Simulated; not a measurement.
How long does r²SCAN take for CHBSn?

CHBSn (SMILES B#[C][SnH]) has 4 atoms, and is taken here as neutral and with spin multiplicity 1. A run at the r²SCAN-D4/def2-SVP level (59 basis functions) needed 1.7 s, on 1 thread of an Intel Xeon Platinum 8259CL (Cascade Lake). Every run below took under ten seconds.

Neighbour distances: Sn–C 2.11 Å, B–C 1.31 Å, Sn–H 1.87 Å. Single points, computed with an electronic-structure code. Each one ran with 1 thread of an Intel Xeon Platinum 8259CL (Cascade Lake).

Method     Basis                    Energy (hartree)  Wall time  Notes
r²SCAN-D4  def2-SVP (59 functions)  −277.58018        1.7 s      no search from other starts; core potential
HF         STO-3G (38 functions)    −6025.29237       1.4 s

No cost ratio is given, since the runs differ in settings.

The r²SCAN-D4/def2-SVP run was launched with:
    dft run input.yaml --threads 1 --pin off --max-ram 2610MiB --events-out events.jsonl --progress --plain --runs-dir runs

Each time is the wall time of a single run on a host shared with other jobs, which makes it rough. The times of the program are those of a development build of December 2026. Unless noted, its times include a search for a lower state from other starts. The results hold for the settings shown, and need not be converged.
